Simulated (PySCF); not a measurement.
# The cost of calculations on C3H5OPSi

C3H5OPSi (SMILES [SiH3]c1cpco1) has 11 atoms, and is taken here as neutral and with spin multiplicity 1. A TDDFT calculation at the PBE0/def2-SVPD level (171 basis functions) finished in 20 s in PySCF, on 1 thread of an Arm Neoverse V2. Every run below took under a minute.

Neighbour distances include: C–P 1.71 to 1.76 Å, Si–C 1.88 Å, C–O 1.34 Å, C–C 1.36 Å. TDDFT calculations with polarisability, computed with PySCF 2.14.0 (with in-house routines). Settings: density fitting.
- PBE0 (def2-SVPD, 171 functions; 6 singlets and 2 triplets; also fields on a grid): 20 s on 1 thread of an Arm Neoverse V2; lowest singlet excitation 5.38 eV, HOMO–LUMO gap 5.91 eV
- WP04 (pcSseg-1, 141 functions; 1 singlet; Tamm–Dancoff; continuum solvent, acetone): 8.1 s on 1 thread of an AMD EPYC 9R45 (Zen 5); lowest singlet excitation 5.43 eV, HOMO–LUMO gap 4.96 eV

No cost ratio is given, since the runs differ in hardware and settings.

Each time is the wall time of a single run on a host shared with other jobs, which makes it rough. Results belong to these settings; their convergence is not shown here.
